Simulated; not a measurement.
The cost of calculations on Si2H6O2

Si2H6O2 has 10 atoms, and is taken here as neutral and with spin multiplicity 1. A run at the CCSD(T)/def2-TZVPP level (230 basis functions) took 30 s, on 4 threads of an Intel Xeon Platinum 8488C (Sapphire Rapids).

Neighbour distances: Si–Si 2.35 Å, Si–O 1.54 to 1.99 Å, Si–H 1.49 to 1.50 Å, O–H 0.97 to 0.98 Å. The geometry need not be a minimum. Single points, run with an electronic-structure code. Each one ran with 4 threads of an Intel Xeon Platinum 8488C (Sapphire Rapids).

Method     Basis                       Energy (hartree)  Correlation energy (hartree)  HOMO–LUMO gap (eV)  Wall time  Notes
BLYP-D4    def2-TZVPP (230 functions)  −733.12562        –                             –                   0.85 s
PBE-D4     def2-TZVPP (230 functions)  −732.68603        –                             –                   0.90 s
B97M-V     def2-TZVPP (230 functions)  −732.94739        –                             –                   3.0 s
r²SCAN-D4  def2-TZVPP (230 functions)  −733.01687        –                             –                   1.4 s
HF         STO-3G (34 functions)       −722.26858        –                             –                   0.10 s
B3LYP-D4   def2-TZVPP (230 functions)  −733.20290        –                             –                   1.1 s
PBE0-D4    def2-TZVPP (230 functions)  −732.73879        –                             6.09                1.2 s
ωB97M-V    def2-TZVPP (230 functions)  −733.04283        –                             –                   3.0 s
PBE-QIDH   def2-TZVPP (230 functions)  −732.54311        –                             –                   2.3 s      12 frozen orbitals
MP2        def2-QZVPP (434 functions)  −732.01230        −0.80586                      –                   8.5 s      12 frozen orbitals
RPA@PBE    def2-TZVPP (230 functions)  −732.35971        −1.24341                      –                   2.7 s      12 frozen orbitals
CCSD(T)    def2-TZVPP (230 functions)  −731.99239        −0.81190                      –                   30 s       12 frozen orbitals

At the same numerical settings on the same kind of machine, PBE-QIDH/def2-TZVPP took about 0.75 times as long as B97M-V/def2-TZVPP, RPA@PBE/def2-TZVPP about 0.90 times and CCSD(T)/def2-TZVPP about 10 times. A ratio under one can come from fewer iterations or a quieter host. No ratio to B97M-V/def2-TZVPP is drawn for MP2/def2-QZVPP, since the runs differ in settings.

The CCSD(T)/def2-TZVPP run was launched with:
    dft run in.yaml --threads 4 --pin off --events-out ev --progress --plain --max-ram 9574MiB

Each time is the wall time of a single run on a host shared with other jobs, which makes it rough. The program was a development build of December 2026, and later builds may differ in speed. Unless noted, its times include a search for a lower state from other starts. Results belong to these settings; their convergence is not shown here.
